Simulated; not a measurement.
# What r²SCAN and CCSD(T) cost for C3H8BClSi

C3H8BClSi (SMILES C=CC[SiH2]BCl) has 14 atoms, and is taken here as neutral and with spin multiplicity 1. A run at the CCSD(T)/def2-SVP level (132 basis functions) took 22 s, on 2 threads of an Intel Xeon at 2.7 GHz. Every run below took under a minute.

Neighbour distances include: B–Cl 1.75 Å, Si–C 1.91 Å, B–Si 2.02 Å, C–C 1.34 to 1.50 Å. Single points, computed with an electronic-structure code. Hardware for each run: 2 threads of an Intel Xeon at 2.7 GHz.

| Method | Basis | Energy (hartree) | Correlation energy (hartree) | Wall time | Notes |
| --- | --- | --- | --- | --- | --- |
| MP2 | def2-TZVPP (320 functions) | −892.36047 | −0.90795 | 15 s | 14 frozen orbitals |
| CCSD(T) | def2-SVP (132 functions) | −891.86463 | −0.82670 | 22 s | 14 frozen orbitals |

No cost ratio is given, since the runs differ in settings.

Another geometry was used too. Neighbour distances include: B–Cl 1.70 Å, Si–C 1.93 Å, B–Si 1.98 Å, C–C 1.32 to 1.49 Å. Single point, run with an electronic-structure code. Settings: def2-SVP (132 functions); no search from other starts. r²SCAN-D4 took 2.6 s on 2 threads of an Intel Xeon at 2.7 GHz. Result: energy −893.17474 hartree.

The CCSD(T)/def2-SVP run was launched with `dft run input.yaml --threads 2 --pin off --max-ram 5220MiB --events-out events.jsonl --progress --plain --runs-dir runs`.

Each time is the wall time of a single run on a host shared with other jobs, which makes it rough. The program was a development build of December 2026, and later builds may differ in speed. Unless noted, its times include a search for a lower state from other starts. Results belong to these settings; their convergence is not shown here.
